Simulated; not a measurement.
# C2H7BSeSi at 8 levels of theory: results, times and hardware

C2H7BSeSi has 12 atoms, and is taken here as neutral and with spin multiplicity 1. A run at the CCSD(T)/def2-TZVPP level (281 basis functions) finished in 6.4 min, on 4 threads of an Arm Neoverse V2. Every run below took under ten minutes.

Neighbour distances include: Si–Se 2.33 Å, C–Se 2.00 Å, B–Se 2.19 Å, Si–C 1.86 Å. Single points, computed with an electronic-structure code. Each one ran with 4 threads of an Arm Neoverse V2.

| Method | Basis | Energy (hartree) | Correlation energy (hartree) | HOMO–LUMO gap (eV) | Dipole (D) | Wall time | Notes |
| --- | --- | --- | --- | --- | --- | --- | --- |
| PBE-D4 | def2-TZVPP (281 functions) | −2795.71858 | – | 3.96 | 3.16 | 4.0 s | also forces |
| r²SCAN-D4 | def2-TZVPP (281 functions) | −2796.27054 | – | 4.36 | 3.25 | 8.0 s | also forces |
| B3LYP-D4 | def2-TZVPP (281 functions) | −2796.44964 | – | 5.39 | 3.21 | 8.5 s | also forces |
| PBE0-D4 | def2-TZVPP (281 functions) | −2795.84184 | – | 5.79 | – | 5.5 s |  |
| ωB97X-V | def2-TZVPP (281 functions) | −2796.07256 | – | 9.91 | – | 13 s |  |
| B2PLYP | def2-TZVPP (281 functions) | −2795.76266 | – | – | – | 10 s | 17 frozen orbitals |
| MP2 | def2-QZVPP (540 functions) | −2794.55993 | −1.19983 | – | – | 45 s | 17 frozen orbitals |
| CCSD(T) | def2-TZVPP (281 functions) | −2794.24061 | −0.94101 | – | – | 6.4 min | 17 frozen orbitals |

On like hardware and at like settings, r²SCAN-D4/def2-TZVPP took about 2.0 times as long as PBE-D4/def2-TZVPP, and B3LYP-D4/def2-TZVPP about 2.2 times. No ratio to PBE-D4/def2-TZVPP is drawn for the other higher levels, since the runs differ in settings.

The CCSD(T)/def2-TZVPP run was launched with `dft run in.yaml --threads 4 --pin off --events-out ev --progress --plain --max-ram 10444MiB`.

Each time is the wall time of a single run on a shared host, where other jobs can slow it. The times of the program are those of a development build of December 2026. Unless noted, its times include a search for a lower state from other starts. Results belong to these settings; their convergence is not shown here.
